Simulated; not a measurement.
# What PBE and RPA@PBE cost for Si2Te4

Si2Te4 has 6 atoms, and is taken here with a charge of −1 and with spin multiplicity 2. A run at the RPA@PBE/def2-SVPD level (188 basis functions) needed 16 s, on 4 threads of an Intel Xeon Platinum 8175M (Skylake), building on an earlier run. Every run below took under a minute.

Neighbour distances: Te–Te 2.79 Å, Si–Te 2.59 to 2.63 Å. Single points, run with an electronic-structure code. Settings: unrestricted; no search from other starts. Each run used 4 threads of an Intel Xeon Platinum 8175M (Skylake).

| Method | Basis | Energy (hartree) | Correlation energy (hartree) | Wall time | Notes |
| --- | --- | --- | --- | --- | --- |
| PBE-D4 | def2-SVPD (188 functions) | −1650.83513 | – | 6.5 s | core potential; started from an earlier run |
| r²SCAN-D4 | def2-SVP (140 functions) | −1651.48139 | – | 9.0 s | core potential; started from an earlier run |
| HF | STO-3G (126 functions) | −26759.88480 | – | 12 s |  |
| PBE0-D4 | def2-SVPD (188 functions) | −1650.94617 | – | 13 s | core potential; started from an earlier run |
| B2PLYP | def2-SVP (140 functions) | −1649.71226 | – | 9.0 s | 26 frozen orbitals; core potential; started from an earlier run |
| MP2 | def2-SVPD (188 functions) | −1646.53857 | −0.69475 | 16 s | 26 frozen orbitals; core potential; started from an earlier run |
| RPA@PBE | def2-SVPD (188 functions) | −1646.85972 | −1.08591 | 16 s | 26 frozen orbitals; core potential; started from an earlier run |

No ratio to PBE-D4/def2-SVPD is drawn for the higher levels, because of different settings or a start from an earlier run.

The RPA@PBE/def2-SVPD run was launched with `dft run in.yaml --threads 4 --pin off --events-out ev --progress --plain --max-ram 4787MiB`.

Each time is the wall time of a single run on a host shared with other jobs, which makes it rough. The program was a development build of December 2026, and later builds may differ in speed. The results hold for the settings shown, and need not be converged.
